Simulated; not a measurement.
Timings for CH7N: PBE, CCSD(T) and more

CH7N (SMILES CN.[H][H]) has 9 atoms, and is taken here as neutral and with spin multiplicity 1. A run at the CCSD(T)/def2-TZVPPD level (193 basis functions) finished in 32 s, on 2 threads of an Arm Neoverse V1. Every run below took under a minute.

Neighbour distances: C–N 1.45 Å, N–H 1.01 Å, C–H 1.09 to 1.10 Å, H–H 0.75 Å. No bond of normal length joins CH5N and H2, which come within 2.55 Å. Single points, computed with an electronic-structure code. Each run used 2 threads of an Arm Neoverse V1.

Method     Basis                        Energy (hartree)  Correlation energy (hartree)  HOMO–LUMO gap (eV)  Wall time  Notes
BLYP-D4    def2-TZVPPD (193 functions)  −97.02821         –                             –                   1.9 s
PBE-D4     def2-TZVPPD (193 functions)  −96.93917         –                             –                   1.5 s
B97M-V     def2-TZVPPD (193 functions)  −97.06013         –                             –                   6.5 s
r²SCAN-D4  def2-TZVPPD (193 functions)  −97.00958         –                             –                   2.8 s
HF         STO-3G (17 functions)        −95.14770         –                             –                   0.10 s
B3LYP-D4   def2-TZVPPD (193 functions)  −97.09067         –                             –                   2.0 s
PBE0-D4    def2-TZVPPD (193 functions)  −96.95339         –                             7.33                1.9 s
ωB97M-V    def2-TZVPPD (193 functions)  −97.00483         –                             –                   6.0 s
B2PLYP     def2-TZVPPD (193 functions)  −96.98334         –                             –                   3.5 s      2 frozen orbitals
MP2        def2-QZVPPD (357 functions)  −96.86139         −0.46578                      –                   13 s       2 frozen orbitals
CCSD(T)    def2-TZVPPD (193 functions)  −96.87658         −0.48592                      –                   32 s       2 frozen orbitals

At the same numerical settings on the same kind of machine, ωB97M-V/def2-TZVPPD took about 4.0 times as long as PBE-D4/def2-TZVPPD, B2PLYP/def2-TZVPPD about 2.3 times and CCSD(T)/def2-TZVPPD about 21 times. No ratio to PBE-D4/def2-TZVPPD is drawn for MP2/def2-QZVPPD, since the runs differ in settings.

The CCSD(T)/def2-TZVPPD run was launched with:
    dft run in.yaml --threads 2 --pin off --events-out ev --progress --plain --max-ram 5222MiB

Each time is the wall time of a single run on a shared host, where other jobs can slow it. The program was a development build of December 2026, and later builds may differ in speed. Unless noted, its times include a search for a lower state from other starts. Results belong to these settings; their convergence is not shown here.
